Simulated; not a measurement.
# The cost of calculations on MgTiSiO5

The system is a crystal of composition MgTiSiO5. A run at the r²SCAN level (16 atoms, 5×5×4 k mesh) took 1.7 min, on 1 thread of an Arm Neoverse V2. Every run below took under five minutes.

Cell: 16 atoms, space group Cc, edges of 5.314, 5.314 and 7.161 Å, angles of 104.9°, 104.9° and 104.1°, 11.13 Å³ per atom. Single points with forces, stress, populations and field gradients, run with an electronic-structure code. Settings: a 5×5×4 k mesh; no spin polarisation. Each run used 1 thread of an Arm Neoverse V2.

| Method | Basis | Gap (eV) | Pressure (GPa) | Largest force (eV/Å) | Wall time | Notes |
| --- | --- | --- | --- | --- | --- | --- |
| PBE | PAW, 420 eV | 3.07 | 0.0 | 0.702 | 58 s | also fields on a grid |
| r²SCAN | PAW, 500 eV | 3.49 | −5.3 | 0.460 | 1.7 min |  |

No ratio is drawn from the two times, since the runs differ in settings.

The r²SCAN run was launched with `dft run input.yaml --threads 1 --pin off --max-ram 2560MiB --backend cpu --events-out ev --progress --plain --runs-dir out`.

Each time is the wall time of a single run on a host shared with other jobs, which makes it rough. The program was a development build of December 2026, and later builds may differ in speed. Gaps are read on the k mesh, which can miss the band edges. Results belong to these settings; their convergence is not shown here.
